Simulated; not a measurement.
# Timings for Zr27BO54Cl3: PBE, HSE06 and more

The system is a slab of composition Zr27BO54Cl3. A run at the HSE06-D3(BJ) level (85 atoms, 1×1×1 k mesh) needed 3.0 min, on 8 threads of an Intel Xeon Platinum 8488C (Sapphire Rapids). Every run below took under five minutes.

Cell: 85 atoms, edges of 10.798, 10.798 and 22.847 Å, angles of 90°, 90° and 60°. Single points, run with an electronic-structure code. Settings: a 1×1×1 k mesh; no spin polarisation.
- PBE (plane waves to 420 eV with PAW; also forces): 9.3 s on 8 threads of an Intel Xeon Platinum 8488C (Sapphire Rapids); gap 3.74 eV, largest force 0.599 eV/Å
- r²SCAN (plane waves to 500 eV with PAW; also forces): 34 s on 8 threads of an Intel Xeon Platinum 8488C (Sapphire Rapids); gap 4.24 eV, largest force 0.500 eV/Å
- HSE06-D3(BJ) (plane waves to 420 eV with PAW): 3.0 min on 8 threads of an Intel Xeon Platinum 8488C (Sapphire Rapids); gap 5.31 eV
- HSE06-D3(BJ) (plane waves to 420 eV with PAW): 15 s on one NVIDIA H100 GPU and 4 threads of an AMD EPYC 7R13 (Zen 3); gap 5.31 eV

No ratio to PBE is drawn for r²SCAN, HSE06-D3(BJ) (CPU) or HSE06-D3(BJ) (GPU), since the runs differ in hardware or settings. From PBE to HSE06-D3(BJ) (CPU) the gap goes from 3.74 to 5.31 eV. The forces show that the atoms are well away from equilibrium.

The HSE06-D3(BJ) (CPU) run was launched with `dft run input.yaml --threads 8 --pin off --max-ram 15360MiB --backend cpu --events-out ev --progress --plain --runs-dir out`.

Each time is the wall time of a single run on a host shared with other jobs, which makes it rough. Other jobs may have used the GPU too. The times of the program are those of a development build of December 2026. Gaps lie between the cell's highest filled and lowest empty level on the k mesh. The results hold for the settings shown, and need not be converged.
